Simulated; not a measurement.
# How long does PBE0 take for C4H9AlO2?

C4H9AlO2 has 16 atoms, and is taken here as neutral and with spin multiplicity 3, which need not be its ground state. A run at the PBE0-D4/def2-TZVP level (277 basis functions) took 22 s, on 4 threads of an Arm Neoverse V2. Every run below took under five minutes.

Neighbour distances include: Al–O 1.96 Å, Al–C 1.96 to 2.30 Å, C–O 1.29 Å, C–C 1.50 Å. Single points, run with an electronic-structure code. Each one ran with 4 threads of an Arm Neoverse V2.

| Method | Basis | Energy (hartree) | Correlation energy (hartree) | Wall time | Notes |
| --- | --- | --- | --- | --- | --- |
| PBE-D4 | def2-TZVP (277 functions) | −550.26454 | – | 15 s | unrestricted; no search from other starts; started from an earlier run |
| r²SCAN-D4 | def2-TZVP (277 functions) | −550.57390 | – | 31 s | unrestricted; no search from other starts; started from an earlier run |
| PBE0-D4 | def2-TZVP (277 functions) | −550.30104 | – | 22 s | unrestricted; no search from other starts |
| CCSDT | STO-3G (48 functions) | −541.95669 | −0.38364 | 66 s | 11 frozen orbitals; restricted open-shell |

No ratio to PBE-D4/def2-TZVP is drawn for r²SCAN-D4/def2-TZVP, PBE0-D4/def2-TZVP or CCSDT/STO-3G, because of different settings or a start from an earlier run.

The PBE0-D4/def2-TZVP run was launched with `dft run in.yaml --threads 4 --pin off --events-out ev --progress --plain --max-ram 4787MiB`.

Times are wall-clock times, each measured once on a host shared with other jobs, which makes it rough. The program was a development build of December 2026, and later builds may differ in speed. Unless noted, its times include a search for a lower state from other starts. Results belong to these settings; their convergence is not shown here.
